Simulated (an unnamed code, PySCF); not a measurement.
# How long does PBE0 take for C7H9B?

C7H9B (SMILES BC12C=CC(C=C1)C2) has 17 atoms, and is taken here as neutral and with spin multiplicity 1. An NMR calculation at the PBE0/pcSseg-1 level (181 basis functions) took 65 s in PySCF, on 1 thread of an Intel Xeon at 2.5 GHz.

Neighbour distances: C–C 1.32 to 1.55 Å, B–C 1.56 Å, C–H 1.07 to 1.09 Å, B–H 1.17 Å. Single points, run with the unnamed code. Each run used 4 threads of an Arm Neoverse V1.
- r²SCAN-D4 (def2-SVP, 157 functions; no search from other starts): energy −296.49986 hartree
- HF (STO-3G, 49 functions): energy −291.35915 hartree

Neighbour distances: C–C 1.32 to 1.55 Å, B–C 1.56 Å, C–H 1.07 to 1.09 Å, B–H 1.17 Å. NMR calculation with field gradients, run with PySCF 2.14.0 (with in-house routines). Settings: pcSseg-1 (181 functions); density fitting. PBE0 took 65 s on 1 thread of an Intel Xeon at 2.5 GHz. Result: mean C shielding 69.2 ppm, mean H shielding 25.72 ppm, HOMO–LUMO gap 5.02 eV.

The r²SCAN-D4/def2-SVP run was launched with `dft run input.yaml --threads 4 --pin off --max-ram 7830MiB --events-out events.jsonl --progress --plain --runs-dir runs`.

Each time is the wall time of a single run on a shared host, where other jobs can slow it. Results belong to these settings; their convergence is not shown here.
